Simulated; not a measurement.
# C3H5FGeN2 at 3 levels of theory: results, times and hardware

C3H5FGeN2 (SMILES Fc1cnc[n]1[GeH3]) has 12 atoms, and is taken here as neutral and with spin multiplicity 1. A run at the CCSD(T)/def2-SVP level (141 basis functions) took 22 s, on 2 threads of an Intel Xeon 6975P-C (Granite Rapids).

Neighbour distances include: Ge–N 1.89 Å, C–F 1.34 Å, C–N 1.32 to 1.39 Å, C–C 1.38 Å. Single points, run with an electronic-structure code. Hardware for each run: 2 threads of an Intel Xeon 6975P-C (Granite Rapids).
- MP2 (def2-TZVPP, 304 functions; 15 frozen orbitals): 13 s; energy −2401.70063 hartree, correlation energy −1.37846 hartree
- CCSD(T) (def2-SVP, 141 functions; 15 frozen orbitals): 22 s; energy −2400.87877 hartree, correlation energy −1.19806 hartree

No ratio is drawn from the two times, since the runs differ in settings.

Another geometry was used too. Neighbour distances include: Ge–N 1.85 Å, C–F 1.34 Å, C–N 1.30 to 1.36 Å, C–C 1.36 Å. Single point, computed with an electronic-structure code. Settings: def2-SVP (141 functions); no search from other starts. r²SCAN-D4 took 2.4 s on 2 threads of an Intel Xeon 6975P-C (Granite Rapids). Result: energy −2402.97865 hartree, HOMO–LUMO gap 5.40 eV.

The CCSD(T)/def2-SVP run was launched with `dft run input.yaml --threads 2 --pin off --max-ram 5220MiB --events-out events.jsonl --progress --plain --runs-dir runs`.

Each time is the wall time of a single run on a shared host, where other jobs can slow it. The program was a development build of December 2026, and later builds may differ in speed. Unless noted, its times include a search for a lower state from other starts. Results belong to these settings; their convergence is not shown here.
